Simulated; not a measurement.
# Timings for CH8GeSi2: LDA, CCSD(T) and more

CH8GeSi2 (SMILES [CH2]1[SiH2][SiH2][GeH2]1) has 12 atoms, and is taken here as neutral and with spin multiplicity 1. A run at the CCSD(T)/def2-TZVPP level (275 basis functions) took 4.1 min, on 4 threads of an Arm Neoverse V1. Every run below took under five minutes.

Neighbour distances include: Ge–Si 2.40 Å, Ge–C 1.99 Å, Si–Si 2.35 Å, Si–C 1.89 Å. Single points, computed with an electronic-structure code. Hardware for each run: 4 threads of an Arm Neoverse V1.

| Method | Basis | Energy (hartree) | Correlation energy (hartree) | HOMO–LUMO gap (eV) | Dipole (D) | Wall time | Notes |
| --- | --- | --- | --- | --- | --- | --- | --- |
| LDA | def2-TZVPP (275 functions) | −2693.02904 | – | 5.01 | – | 1.8 s |  |
| BLYP-D4 | def2-TZVPP (275 functions) | −2698.96029 | – | 5.10 | – | 2.9 s |  |
| B97M-V | def2-TZVPP (275 functions) | −2698.40011 | – | 5.38 | – | 13 s |  |
| r²SCAN-D4 | def2-TZVPP (275 functions) | −2698.84407 | – | 5.47 | 0.54 | 7.5 s | also forces |
| BHLYP-D4 | def2-TZVPP (275 functions) | −2698.89410 | – | 8.64 | – | 5.0 s |  |
| HSE06-D4 | def2-TZVPP (275 functions) | −2698.36629 | – | 6.09 | – | 5.5 s |  |
| PBE0-D4 | def2-TZVPP (275 functions) | −2698.38280 | – | 6.86 | – | 4.9 s |  |
| B2PLYP | def2-TZVPP (275 functions) | −2698.27028 | – | – | – | 8.5 s | 20 frozen orbitals |
| MP2 | def2-QZVPP (526 functions) | −2696.81451 | −0.97610 | – | – | 35 s | 20 frozen orbitals |
| RPA@PBE | def2-TZVPP (275 functions) | −2696.90962 | −1.20320 | – | – | 7.0 s | 20 frozen orbitals |
| CCSD(T) | def2-TZVPP (275 functions) | −2696.54521 | −0.76786 | – | – | 4.1 min | 20 frozen orbitals |

With matching settings and hardware, B2PLYP/def2-TZVPP took about 4.9 times as long as LDA/def2-TZVPP, RPA@PBE/def2-TZVPP about 4.0 times and CCSD(T)/def2-TZVPP about 140 times. No ratio to LDA/def2-TZVPP is drawn for r²SCAN-D4/def2-TZVPP or MP2/def2-QZVPP, since the runs differ in settings.

The CCSD(T)/def2-TZVPP run was launched with `dft run in.yaml --threads 4 --pin off --events-out ev --progress --plain --max-ram 10444MiB`.

Times are wall-clock times, each measured once on a shared host, where other jobs can slow it. The program was a development build of December 2026, and later builds may differ in speed. Unless noted, its times include a search for a lower state from other starts. The results hold for the settings shown, and need not be converged.
